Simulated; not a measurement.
The cost of calculations on CH7OSbSi

CH7OSbSi (SMILES [OH][SbH][CH2][SiH3]) has 11 atoms, and is taken here as neutral and with spin multiplicity 1. A run at the CCSD(T)/def2-TZVPP level (252 basis functions) finished in 4.5 min, on 4 threads of an Arm Neoverse V1. Every run below took under five minutes.

Neighbour distances include: Sb–O 1.98 Å, C–Sb 2.15 Å, Si–C 1.88 Å, Sb–H 1.71 Å. Single points, computed with an electronic-structure code. Settings: core potential. Each run used 4 threads of an Arm Neoverse V1.

Method      Basis                       Energy (hartree)  Correlation energy (hartree)  HOMO–LUMO gap (eV)  Dipole (D)  Wall time  Notes
BLYP-D4     def2-TZVPP (252 functions)  −647.27362        –                             4.17                –           2.8 s
revPBE-D4   def2-TZVPP (252 functions)  −647.32298        –                             4.26                –           2.6 s
B97M-V      def2-TZVPP (252 functions)  −647.25486        –                             4.60                –           10 s
r²SCAN-D4   def2-TZVPP (252 functions)  −647.35591        –                             4.71                2.18        6.5 s      also forces
HSE06-D4    def2-TZVPP (252 functions)  −647.09082        –                             5.29                –           3.8 s
PBE0-D4     def2-TZVPP (252 functions)  −647.10616        –                             6.05                –           3.9 s
r²SCANh-D4  def2-TZVPP (252 functions)  −647.33496        –                             5.38                –           6.0 s
PBE-QIDH    def2-TZVPP (252 functions)  −646.80007        –                             –                   –           8.0 s      11 frozen orbitals
MP2         def2-QZVPP (476 functions)  −646.26470        −1.18742                      –                   –           26 s       11 frozen orbitals
RPA@PBE     def2-TZVPP (252 functions)  −646.43569        −1.43748                      –                   –           7.5 s      11 frozen orbitals
CCSD(T)     def2-TZVPP (252 functions)  −646.02943        −0.96982                      –                   –           4.5 min    11 frozen orbitals

At the same numerical settings on the same kind of machine, PBE-QIDH/def2-TZVPP took about 2.9 times as long as BLYP-D4/def2-TZVPP, RPA@PBE/def2-TZVPP about 2.7 times and CCSD(T)/def2-TZVPP about 99 times. No ratio to BLYP-D4/def2-TZVPP is drawn for r²SCAN-D4/def2-TZVPP or MP2/def2-QZVPP, since the runs differ in settings.

The CCSD(T)/def2-TZVPP run was launched with:
    dft run in.yaml --threads 4 --pin off --events-out ev --progress --plain --max-ram 10444MiB

Times are wall-clock times, each measured once on a shared host, where other jobs can slow it. The program was a development build of December 2026, and later builds may differ in speed. Unless noted, its times include a search for a lower state from other starts. Results belong to these settings; their convergence is not shown here.
